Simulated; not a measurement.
# NbW17S35: results and run times by method

The system is a supercell of composition NbW17S35 with a charge of +1 per cell. A run at the HSE06 level (53 atoms, 1×1×1 shifted k mesh) finished in 37 s, on one NVIDIA H100 GPU and 2 threads of an AMD EPYC 7R13 (Zen 3), building on an earlier run. Every run below took under a minute.

Cell: 53 atoms, edges of 9.381, 9.381 and 12.165 Å, angles of 90°, 90° and 120°, 17.49 Å³ per atom. Single points with forces, computed with an electronic-structure code. Settings: a 1×1×1 shifted k mesh; no spin polarisation. Each run used one NVIDIA H100 GPU and 2 threads of an AMD EPYC 7R13 (Zen 3).

| Method | Basis | Gap (eV) | Largest force (eV/Å) | Wall time | Notes |
| --- | --- | --- | --- | --- | --- |
| LDA | PAW (an earlier set), 420 eV | 0.12 | 0.485 | 14 s |  |
| PBE | PAW (an earlier set), 550 eV | 0.13 | 0.016 | 6.9 s |  |
| r²SCAN | PAW (an earlier set), 500 eV | 0.16 | 0.307 | 14 s |  |
| HSE06 | PAW (an earlier set), 420 eV | – | 0.571 | 37 s | started from an earlier run; also populations and analysis of states |

No ratio to PBE is drawn for r²SCAN or HSE06, since the runs differ in settings. At one k point in this cell, the results of HSE06 may be off.

Each time is the wall time of a single run on a shared host, where other jobs can slow it. Other jobs may have used the GPU too. The times of the program are those of a development build of December 2026. Gaps lie between the cell's highest filled and lowest empty level on the k mesh. The 1×1×1 mesh is coarse, and a denser one would cost more. Results belong to these settings; their convergence is not shown here.
